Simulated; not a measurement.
# What PBE and CCSD(T) cost for CH7BSi

CH7BSi has 10 atoms, and is taken here as neutral and with spin multiplicity 1. A run at the CCSD(T)/def2-TZVPP level (202 basis functions) needed 47 s, on 2 threads of an Arm Neoverse V1. Every run below took under a minute.

Neighbour distances include: Si–C 2.13 Å, B–Si 1.90 Å, B–C 1.75 Å, Si–H 1.49 Å. Single points, run with an electronic-structure code. Hardware for each run: 2 threads of an Arm Neoverse V1.

| Method | Basis | Energy (hartree) | Correlation energy (hartree) | HOMO–LUMO gap (eV) | Wall time | Notes |
| --- | --- | --- | --- | --- | --- | --- |
| LDA | def2-TZVPP (202 functions) | −354.76336 | – | – | 1.3 s |  |
| PBE-D4 | def2-TZVPP (202 functions) | −356.37841 | – | – | 2.3 s |  |
| B97M-V | def2-TZVPP (202 functions) | −356.57122 | – | – | 11 s |  |
| r²SCAN-D4 | def2-TZVPP (202 functions) | −356.55985 | – | – | 4.5 s |  |
| B3LYP-D4 | def2-TZVPP (202 functions) | −356.67438 | – | – | 2.8 s |  |
| PBE0-D4 | def2-TZVPP (202 functions) | −356.42365 | – | 5.94 | 2.9 s |  |
| ωB97M-V | def2-TZVPP (202 functions) | −356.55399 | – | – | 9.5 s |  |
| B2PLYP | def2-TZVPP (202 functions) | −356.43384 | – | – | 5.5 s | 7 frozen orbitals |
| MP2 | def2-QZVPP (394 functions) | −355.99191 | −0.46509 | – | 21 s | 7 frozen orbitals |
| RPA@PBE | def2-TZVPP (202 functions) | −356.28467 | −0.80516 | – | 5.0 s | 7 frozen orbitals |
| CCSD(T) | def2-TZVPP (202 functions) | −356.01753 | −0.50298 | – | 47 s | 7 frozen orbitals |

On like hardware and at like settings, B2PLYP/def2-TZVPP took about 2.4 times as long as PBE-D4/def2-TZVPP, RPA@PBE/def2-TZVPP about 2.2 times and CCSD(T)/def2-TZVPP about 20 times. No ratio to PBE-D4/def2-TZVPP is drawn for MP2/def2-QZVPP, since the runs differ in settings.

The CCSD(T)/def2-TZVPP run was launched with `dft run in.yaml --threads 2 --pin off --events-out ev --progress --plain --max-ram 4352MiB`.

Times are wall-clock times, each measured once on a shared host, where other jobs can slow it. The times of the program are those of a development build of December 2026. Unless noted, its times include a search for a lower state from other starts. Results belong to these settings; their convergence is not shown here.
